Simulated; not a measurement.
# Timings for CH3F2GeSi: HF and r²SCAN

CH3F2GeSi (SMILES FC[SiH]=[Ge+][F]) has 8 atoms, and is taken here with a charge of +1 and with spin multiplicity 1. A run at the r²SCAN-D4/def2-SVP level (107 basis functions) took 0.92 s, on 2 threads of an Intel Xeon 6975P-C (Granite Rapids). Every run below took under ten seconds.

Neighbour distances include: Ge–Si 2.73 Å, Ge–F 1.77 Å, Si–C 1.95 Å, C–F 1.42 Å. Single points, computed with an electronic-structure code. Each run used 2 threads of an Intel Xeon 6975P-C (Granite Rapids).
- r²SCAN-D4 (def2-SVP, 107 functions; no search from other starts): 0.92 s; energy −2605.10180 hartree, HOMO–LUMO gap 2.62 eV
- HF (STO-3G, 45 functions): 0.18 s; energy −2572.35564 hartree

No cost ratio is given, since the runs differ in settings.

The r²SCAN-D4/def2-SVP run was launched with `dft run input.yaml --threads 2 --pin off --max-ram 4350MiB --events-out events.jsonl --progress --plain --runs-dir runs`.

Each time is the wall time of a single run on a shared host, where other jobs can slow it. The times of the program are those of a development build of December 2026. Unless noted, its times include a search for a lower state from other starts. Results belong to these settings; their convergence is not shown here.
